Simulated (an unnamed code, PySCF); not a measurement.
# C4HF3O2 at 4 levels of theory: results, times and hardware

C4HF3O2 (SMILES C#CC(=O)OC(F)(F)F) has 10 atoms, and is taken here as neutral and with spin multiplicity 1. A run at the CCSD(T)/def2-SVP level (131 basis functions) took 32 s in the unnamed code, on 4 threads of an Arm Neoverse V1.

Neighbour distances: C–F 1.33 to 1.34 Å, C–O 1.21 to 1.39 Å, C–C 1.22 to 1.45 Å, C–H 1.08 Å. Single points, computed with the unnamed code. Each run used 4 threads of an Arm Neoverse V1.
- MP2 (def2-TZVPP, 293 functions; 9 frozen orbitals): 8.7 s; energy −602.09337 hartree, correlation energy −1.80330 hartree
- CCSD(T) (def2-SVP, 131 functions; 9 frozen orbitals): 32 s; energy −601.03576 hartree, correlation energy −1.47488 hartree

No cost ratio is given, since the runs differ in settings.

Another geometry was used too. Neighbour distances: C–F 1.33 Å, C–O 1.19 to 1.40 Å, C–C 1.20 to 1.43 Å, C–H 1.05 Å. NMR calculation with field gradients, run with PySCF 2.14.0 (with in-house routines). Settings: pcSseg-1 (158 functions); density fitting; PBE0. Result: mean C shielding 75.7 ppm, mean H shielding 29.02 ppm, HOMO–LUMO gap 6.90 eV.

Neighbour distances: C–F 1.33 Å, C–O 1.19 to 1.40 Å, C–C 1.20 to 1.43 Å, C–H 1.05 Å. Single point, computed with the unnamed code. Settings: def2-SVP (131 functions); no search from other starts. r²SCAN-D4 took 1.8 s on 4 threads of an Arm Neoverse V1. Result: energy −602.20174 hartree.

The CCSD(T)/def2-SVP run was launched with `dft run input.yaml --threads 4 --pin off --max-ram 7830MiB --events-out events.jsonl --progress --plain --runs-dir runs`.

Times are wall-clock times, each measured once on a shared host, where other jobs can slow it. The times of the unnamed code are those of a development build of December 2026. Unless noted, its times include a search for a lower state from other starts. The results hold for the settings shown, and need not be converged.
